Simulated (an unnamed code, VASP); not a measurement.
# How long does HSE06 take for Li32F31?

The system is a supercell of composition Li32F31. A run at the HSE06 level (63 atoms, 1×1×1 k mesh) finished in 13 min in VASP, with 4 MPI ranks on an Intel Xeon Platinum 8488C (Sapphire Rapids).

Cell: 63 atoms, edges of 8.052 Å, angles of 90°, 8.29 Å³ per atom. Single points with forces, stress and populations, run with VASP 6.6.1. Settings: plane waves to 650 eV with PAW (F, Li_sv); a 1×1×1 k mesh; spin-polarised; total moment held.
- PBE: 5.7 min with 1 MPI rank on an AMD EPYC (Zen 5); pressure 1.8 GPa, largest force 0.004 eV/Å, net moment 1.00 μB
- HSE06 (PRECFOCK = Fast): 13 min with 4 MPI ranks on an Intel Xeon Platinum 8488C (Sapphire Rapids); pressure −1.2 GPa, largest force 0.032 eV/Å, net moment 1.00 μB

No ratio is drawn from the two times, since the runs differ in hardware and settings. The time of HSE06 includes a first step with PBE, which took 3.4 min.

Another structure of this composition: 63 atoms, edges of 8.015 Å, angles of 90°, 8.17 Å³ per atom. Single point with forces, populations and analysis of states, run with the unnamed code. Settings: plane waves to 420 eV with PAW; a 1×1×1 shifted k mesh; spin-polarised; symmetry off. HSE06 result: gap 2.61 eV, largest force 0.029 eV/Å, net moment 1.00 μB.

Each step of the HSE06 (VASP) run was launched with `mpirun -np 4 vasp_gam > vasp.out`.

Times are wall-clock times, each measured once on a shared host, where other jobs can slow it. The unnamed code was a development build of December 2026. Gaps lie between the cell's highest filled and lowest empty level on the k mesh. The 1×1×1 mesh is coarse, and a denser one would cost more. The results hold for the settings shown, and need not be converged.
